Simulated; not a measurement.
# What PBE and CCSD(T) cost for H2OF

H2OF (SMILES O.[F-]) has 4 atoms, and is taken here with a charge of −1 and with spin multiplicity 1. A run at the CCSD(T)/def2-TZVPPD level (114 basis functions) finished in 2.3 s, on 2 threads of an Intel Xeon Platinum 8488C (Sapphire Rapids). Every run below took under ten seconds.

Neighbour distances: O–H 0.96 to 1.07 Å. No bond of normal length joins F and H2O, which come within 1.35 Å. Single points, run with an electronic-structure code. Each one ran with 2 threads of an Intel Xeon Platinum 8488C (Sapphire Rapids).

| Method | Basis | Energy (hartree) | Correlation energy (hartree) | Wall time | Notes |
| --- | --- | --- | --- | --- | --- |
| BLYP-D4 | def2-TZVPPD (114 functions) | −176.39365 | – | 0.45 s |  |
| PBE-D4 | def2-TZVPPD (114 functions) | −176.23481 | – | 0.40 s |  |
| B97M-V | def2-TZVPPD (114 functions) | −176.33470 | – | 1.2 s |  |
| r²SCAN-D4 | def2-TZVPPD (114 functions) | −176.32247 | – | 0.71 s |  |
| HF | STO-3G (12 functions) | −172.72654 | – | 0.05 s |  |
| B3LYP-D4 | def2-TZVPPD (114 functions) | −176.41455 | – | 0.50 s |  |
| HSE06-D4 | def2-TZVPPD (114 functions) | −176.21745 | – | 0.60 s |  |
| ωB97M-V | def2-TZVPPD (114 functions) | −176.34944 | – | 1.4 s |  |
| B2PLYP | def2-TZVPPD (114 functions) | −176.30528 | – | 0.95 s | 2 frozen orbitals |
| MP2 | def2-QZVPPD (198 functions) | −176.16449 | −0.60234 | 1.9 s | 2 frozen orbitals |
| CCSD(T) | def2-TZVPPD (114 functions) | −176.13098 | −0.57532 | 2.3 s | 2 frozen orbitals |

At the same numerical settings on the same kind of machine, ωB97M-V/def2-TZVPPD took about 1.1 times as long as B97M-V/def2-TZVPPD, and CCSD(T)/def2-TZVPPD about 1.9 times. No ratio to B97M-V/def2-TZVPPD is drawn for the other higher levels, because of different settings or a very short run.

The CCSD(T)/def2-TZVPPD run was launched with `dft run in.yaml --threads 2 --pin off --events-out ev --progress --plain --max-ram 5222MiB`.

Times are wall-clock times, each measured once on a host shared with other jobs, which makes it rough. The program was a development build of December 2026, and later builds may differ in speed. Unless noted, its times include a search for a lower state from other starts. The results hold for the settings shown, and need not be converged.
